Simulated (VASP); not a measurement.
# The cost of calculations on MgMn3CoO8

The system is a crystal of composition MgMn3CoO8. A run at the r²SCAN level (13 atoms, 5×5×5 k mesh) finished in 1.8 h in VASP, with 1 MPI rank on an AMD EPYC (Zen 5).

Cell: 13 atoms, space group C2/m, edges of 5.851, 5.851 and 5.973 Å, angles of 120°, 120° and 60.7°, 11.18 Å³ per atom. Single points with forces, stress, populations and field gradients, computed with VASP 6.6.1. Settings: a 5×5×5 k mesh; spin-polarised.
- PBE (plane waves to 520 eV with PAW (Co, Mg, Mn_pv, O)): 25 min with 1 MPI rank on an Intel Xeon; no gap, pressure −6.4 GPa, largest force 0.579 eV/Å, net moment 10.00 μB
- r²SCAN (plane waves to 580 eV with PAW (Co, Mg, Mn_pv, O)): 1.8 h with 1 MPI rank on an AMD EPYC (Zen 5); gap 0.52 eV, pressure −10.6 GPa, largest force 0.634 eV/Å, net moment 10.00 μB

No cost ratio is given, since the runs differ in hardware and settings. The forces show that the atoms are well away from equilibrium. The time of r²SCAN includes a first step with PBE, which took 19 min.

Each step of the r²SCAN run was launched with `mpirun -np 1 vasp_std > vasp.out`.

Each time is the wall time of a single run on a shared host, where other jobs can slow it. Gaps are read on the k mesh, which can miss the band edges. The results hold for the settings shown, and need not be converged.
